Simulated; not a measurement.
# SnGeC2 at 2 levels of theory: results, times and hardware

The system is a periodic cell of composition SnGeC2. A run at the HSE06 level (64 atoms, 1×1×1 shifted k mesh) needed 30 s, on one NVIDIA GB300 GPU and 8 threads of an Arm Neoverse V2. Every run below took under a minute.

Cell: 64 atoms, space group P1, edges of 9.599 Å, angles of 90°, 13.82 Å³ per atom. Single point with forces, populations and analysis of states, computed with an electronic-structure code. Settings: plane waves to 420 eV with PAW; a 1×1×1 shifted k mesh; no spin polarisation; symmetry off. HSE06 took 30 s on one NVIDIA GB300 GPU and 8 threads of an Arm Neoverse V2. Result: largest force 0.098 eV/Å.

At one k point in this cell, the results of HSE06 may be off.

Starting cell: 64 atoms, space group P1, edges of 9.599 Å, angles of 90°, 13.82 Å³ per atom. Its atoms' positions may differ from those above. Relaxation of the atoms and part of the cell, computed with an electronic-structure code. Further output: populations. Settings: plane waves to 420 eV with PAW; a 1×1×1 shifted k mesh; no spin polarisation; symmetry off. PBEsol took 8.9 s on one NVIDIA GB300 GPU and 8 threads of an Arm Neoverse V2. Result: relaxed volume 13.82 Å³/atom, gap 2.13 eV.

The HSE06 run was launched with `dft run in.yaml --threads 8 --pin off --max-ram 118750MiB --runs-dir r --events-out ev --progress --plain --backend cuda --devices 0,`.

Each time is the wall time of a single run on a host shared with other jobs, which makes it rough. Other jobs may have used the GPU too. The program was a development build of December 2026, and later builds may differ in speed. Gaps are read on the k mesh, which can miss the band edges. The results hold for the settings shown, and need not be converged.
